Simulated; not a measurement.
# Timings for FeN3H9F3: PBE, PBE0 and more

FeN3H9F3 has 16 atoms, and is taken here as neutral and with spin multiplicity 2. A run at the PBE0-D4/def2-TZVPD level (360 basis functions) finished in 4.0 min, on 4 threads of an Arm Neoverse N1.

Neighbour distances: Fe–F 1.98 to 2.03 Å, Fe–N 2.03 to 2.05 Å, N–H 1.02 to 1.03 Å. Single points, run with an electronic-structure code. Settings: def2-TZVPD (360 functions); unrestricted; no search from other starts. Each one ran with 4 threads of an Arm Neoverse N1.
- PBE-D4 (started from an earlier run): 69 s; energy −1732.58790 hartree
- r²SCAN-D4 (started from an earlier run): 3.2 min; energy −1733.06543 hartree
- PBE0-D4: 4.0 min; energy −1732.56673 hartree

No ratio to PBE-D4 is drawn for r²SCAN-D4 or PBE0-D4, because of different settings or a start from an earlier run. ⟨S²⟩ of the unrestricted determinant reaches 1.14, against 0.75 for a pure spin state.

The PBE0-D4 run was launched with `dft run in.yaml --threads 4 --pin off --events-out ev --progress --plain --max-ram 8704MiB`.

Each time is the wall time of a single run on a shared host, where other jobs can slow it. The program was a development build of December 2026, and later builds may differ in speed. Results belong to these settings; their convergence is not shown here.
